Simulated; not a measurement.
# What r²SCAN and CCSD(T) cost for C3H11FN2Si

C3H11FN2Si (SMILES CN[SiH](F)N(C)C) has 18 atoms, and is taken here as neutral and with spin multiplicity 1. A run at the CCSD(T)/def2-SVP level (157 basis functions) took 57 s, on 4 threads of an Arm Neoverse V1.

Neighbour distances include: Si–F 1.65 Å, Si–N 1.73 Å, C–N 1.45 Å, Si–H 1.50 Å. Single points, computed with an electronic-structure code. Each run used 4 threads of an Arm Neoverse V1.

| Method | Basis | Energy (hartree) | Correlation energy (hartree) | Wall time | Notes |
| --- | --- | --- | --- | --- | --- |
| MP2 | def2-TZVPP (382 functions) | −618.86042 | −1.32506 | 16 s | 11 frozen orbitals |
| CCSD(T) | def2-SVP (157 functions) | −618.19695 | −1.15528 | 57 s | 11 frozen orbitals |

No ratio is drawn from the two times, since the runs differ in settings.

Another geometry was used too. Neighbour distances include: Si–F 1.62 Å, Si–N 1.71 Å, C–N 1.44 Å, Si–H 1.46 Å. Single point, computed with an electronic-structure code. Settings: def2-SVP (157 functions); no search from other starts. r²SCAN-D4 took 2.2 s on 4 threads of an Arm Neoverse V1. Result: energy −619.33182 hartree.

The CCSD(T)/def2-SVP run was launched with `dft run input.yaml --threads 4 --pin off --max-ram 7830MiB --events-out events.jsonl --progress --plain --runs-dir runs`.

Times are wall-clock times, each measured once on a shared host, where other jobs can slow it. The program was a development build of December 2026, and later builds may differ in speed. Unless noted, its times include a search for a lower state from other starts. Results belong to these settings; their convergence is not shown here.
